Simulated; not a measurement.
LiSi3: results and run times by method

LiSi3 has 4 atoms, and is taken here as neutral and with spin multiplicity 2. A run at the CCSD(T)/def2-TZVPPD level (166 basis functions) finished in 36 s, on 4 threads of an Arm Neoverse V1, building on an earlier run.

Neighbour distances: Si–Si 2.28 to 2.38 Å, Li–Si 2.42 Å. Single points, computed with an electronic-structure code. Settings: unrestricted; no search from other starts; started from an earlier run. Each one ran with 4 threads of an Arm Neoverse V1.

Method     Basis                        Energy (hartree)  Correlation energy (hartree)  Wall time  Notes
PBE-D4     def2-TZVPD (146 functions)   −875.51147        –                             3.0 s
r²SCAN-D4  def2-TZVPD (146 functions)   −875.87502        –                             15 s
PBE0-D4    def2-TZVPD (146 functions)   −875.58215        –                             7.5 s
CCSD(T)    def2-TZVPPD (166 functions)  −874.59688        −0.41014                      36 s       15 frozen orbitals

No ratio to PBE-D4/def2-TZVPD is drawn for r²SCAN-D4/def2-TZVPD, PBE0-D4/def2-TZVPD or CCSD(T)/def2-TZVPPD, because of different settings or a start from an earlier run.

The CCSD(T)/def2-TZVPPD run was launched with:
    dft run in.yaml --threads 4 --pin off --events-out ev --progress --plain --max-ram 3916MiB

Each time is the wall time of a single run on a host shared with other jobs, which makes it rough. The times of the program are those of a development build of December 2026. Results belong to these settings; their convergence is not shown here.
